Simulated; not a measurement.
GeF: results and run times by method

GeF has 2 atoms, and is taken here with a charge of −1 and with spin multiplicity 3, which need not be its ground state. A run at the CCSDT(Q)/aug-cc-pVTZ level (105 basis functions) finished in 21 s, on one NVIDIA H100 GPU and 2 threads of an AMD EPYC 7R13 (Zen 3). Every run below took under a minute.

Neighbour distances: Ge–F 1.86 Å. Single points, computed with an electronic-structure code.

Method          Basis                        Energy (hartree)  Correlation energy (hartree)  Wall time  Hardware                                               Notes
LDA             aug-cc-pVTZ (105 functions)  −2173.16711       –                             6.5 s      1 × NVIDIA H100 + 2 threads, AMD EPYC 7R13 (Zen 3)     unrestricted
PBE             aug-cc-pVTZ (105 functions)  −2176.55477       –                             9.5 s      1 × NVIDIA H100 + 2 threads, AMD EPYC 7R13 (Zen 3)     unrestricted
r²SCAN          aug-cc-pVTZ (105 functions)  −2176.90877       –                             4.7 s      1 × NVIDIA H100 + 2 threads, AMD EPYC 7R13 (Zen 3)     unrestricted
HF              aug-cc-pVTZ (105 functions)  −2174.91704       –                             3.6 s      1 thread, AMD EPYC 7R13 (Zen 3)                        unrestricted
B3LYP           aug-cc-pVTZ (105 functions)  −2177.00890       –                             7.5 s      1 × NVIDIA H100 + 2 threads, AMD EPYC 7R13 (Zen 3)     unrestricted
PBE0            aug-cc-pVTZ (105 functions)  −2176.60063       –                             6.5 s      1 × NVIDIA H100 + 2 threads, AMD EPYC 7R13 (Zen 3)     unrestricted
ωB97M-V         aug-cc-pVTZ (105 functions)  −2176.82015       –                             8.0 s      1 × NVIDIA H100 + 2 threads, AMD EPYC 7R13 (Zen 3)     unrestricted
B2PLYP          aug-cc-pVTZ (105 functions)  −2176.49894       –                             4.8 s      1 × NVIDIA H100 + 2 threads, AMD EPYC 7R13 (Zen 3)     15 frozen orbitals; unrestricted
MP2             6-31G* (50 functions)        −2174.76598       −0.23399                      0.39 s     1 thread, Intel Xeon Platinum 8488C (Sapphire Rapids)  15 frozen orbitals; unrestricted; no search from other starts
RPA@PBE         aug-cc-pVTZ (105 functions)  −2175.44126       −0.56348                      9.0 s      1 × NVIDIA H100 + 2 threads, AMD EPYC 7R13 (Zen 3)     15 frozen orbitals; unrestricted
SC-NEVPT2(6,6)  cc-pVDZ (41 functions)       −2175.03724       –                             1.5 s      1 thread, Intel Xeon Platinum 8488C (Sapphire Rapids)  frozen core; restricted open-shell; no search from other starts
CCSD(T)         aug-cc-pVTZ (105 functions)  −2175.28726       −0.37021                      9.5 s      1 × NVIDIA H100 + 2 threads, AMD EPYC 7R13 (Zen 3)     15 frozen orbitals; unrestricted
CCSDT(Q)        aug-cc-pVTZ (105 functions)  −2175.28845       −0.37140                      21 s       1 × NVIDIA H100 + 2 threads, AMD EPYC 7R13 (Zen 3)     15 frozen orbitals; unrestricted

No ratio to PBE/aug-cc-pVTZ is drawn for the higher levels, because of different hardware or settings or searches for a lower state. The highest filled level lies above zero in at least one run, where the extra charge is then held only by the finite basis. CCSDT(Q)/aug-cc-pVTZ lies 1.19 millihartree below CCSD(T)/aug-cc-pVTZ. A busy host probably lengthened several of these runs.

The CCSDT(Q)/aug-cc-pVTZ run was launched with:
    dft run in.yaml --threads 2 --pin off --events-out ev --progress --plain --max-ram 24576MiB --backend cuda --devices 0, --max-vram 18GiB

Each time is the wall time of a single run on a shared host, where other jobs can slow it. Other jobs may have used the GPU too. The program was a development build of December 2026, and later builds may differ in speed. Unless noted, its times include a search for a lower state from other starts. Results belong to these settings; their convergence is not shown here.
